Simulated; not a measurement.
# NbSe2 at 3 levels of theory: results, times and hardware

NbSe2 has 3 atoms, and is taken here with a charge of +1 and with spin multiplicity 1. A run at the PBE0-D4/def2-TZVP level (136 basis functions) needed 8.5 s, on 2 threads of an Arm Neoverse V2, building on an earlier run. Every run below took under ten seconds.

Neighbour distances: Nb–Se 2.46 Å, Se–Se 2.34 Å. Single points, run with an electronic-structure code. Settings: def2-TZVP (136 functions); no search from other starts; core potential; started from an earlier run. Each run used 2 threads of an Arm Neoverse V2.
- PBE-D4: 2.3 s; energy −4859.11163 hartree
- r²SCAN-D4: 6.5 s; energy −4859.79503 hartree, HOMO–LUMO gap 0.13 eV
- PBE0-D4: 8.5 s; energy −4859.21332 hartree, HOMO–LUMO gap 2.10 eV

No ratio to PBE-D4 is drawn for r²SCAN-D4 or PBE0-D4, because of a start from an earlier run.

The PBE0-D4 run was launched with `dft run in.yaml --threads 2 --pin off --events-out ev --progress --plain --max-ram 4352MiB`.

Each time is the wall time of a single run on a host shared with other jobs, which makes it rough. The times of the program are those of a development build of December 2026. Results belong to these settings; their convergence is not shown here.
